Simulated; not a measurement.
# C2H5GaO: results and run times by method

C2H5GaO (SMILES [CH2]1O[CH2][GaH]1) has 9 atoms, and is taken here as neutral and with spin multiplicity 3, which need not be its ground state. A run at the r²SCAN50/aug-pcseg-2 level (312 basis functions) needed 62 s, on 2 threads of an Intel Xeon 6975P-C (Granite Rapids). Every run below took under five minutes.

Neighbour distances: Ga–C 2.00 Å, C–O 1.43 Å, Ga–H 1.56 Å, C–H 1.10 Å. Single points with forces, run with an electronic-structure code. Settings: unrestricted. Hardware for each run: 2 threads of an Intel Xeon 6975P-C (Granite Rapids).
- B3LYP5 (def2-TZVP, 171 functions): 14 s; energy −2078.98008 hartree, dipole 1.55 D
- r²SCAN50 (aug-pcseg-2, 312 functions): 62 s; energy −2078.97580 hartree, dipole 1.57 D

No ratio is drawn from the two times, since the runs differ in settings.

The r²SCAN50/aug-pcseg-2 run was launched with `dft run in.yaml --threads 2 --pin off --events-out ev --progress --plain --max-ram 4352MiB`.

Each time is the wall time of a single run on a shared host, where other jobs can slow it. The program was a development build of December 2026, and later builds may differ in speed. Unless noted, its times include a search for a lower state from other starts. Results belong to these settings; their convergence is not shown here.
